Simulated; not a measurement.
# CH4ISi at 2 levels of theory: results, times and hardware

CH4ISi (SMILES C[SiH-]I) has 7 atoms, and is taken here with a charge of −1 and with spin multiplicity 3, which need not be its ground state. A run at the PBE0/def2-TZVPD level (175 basis functions) finished in 9.6 s, on 2 threads of an Arm Neoverse V1. Every run below took under ten seconds.

Neighbour distances: Si–I 2.76 Å, Si–C 1.96 Å, Si–H 1.54 Å, C–H 1.10 to 1.11 Å. Single point, run with an electronic-structure code. Settings: def2-TZVPD (175 functions); unrestricted; core potential. PBE0 took 9.6 s on 2 threads of an Arm Neoverse V1. Result: energy −627.55917 hartree.

Another geometry was used too. Neighbour distances: Si–I 2.66 Å, Si–C 1.91 Å, Si–H 1.50 Å, C–H 1.09 Å. Single point, computed with an electronic-structure code. Settings: def2-SVPD (111 functions); unrestricted; no search from other starts; core potential. r²SCAN-D4 took 4.5 s on 2 threads of an Arm Neoverse V1. Result: energy −627.63479 hartree.

The PBE0/def2-TZVPD run was launched with `dft run input.yaml --threads 2 --pin off --max-ram 4350MiB --events-out events.jsonl --progress --plain --runs-dir runs`.

Each time is the wall time of a single run on a shared host, where other jobs can slow it. The times of the program are those of a development build of December 2026. Unless noted, its times include a search for a lower state from other starts. Results belong to these settings; their convergence is not shown here.
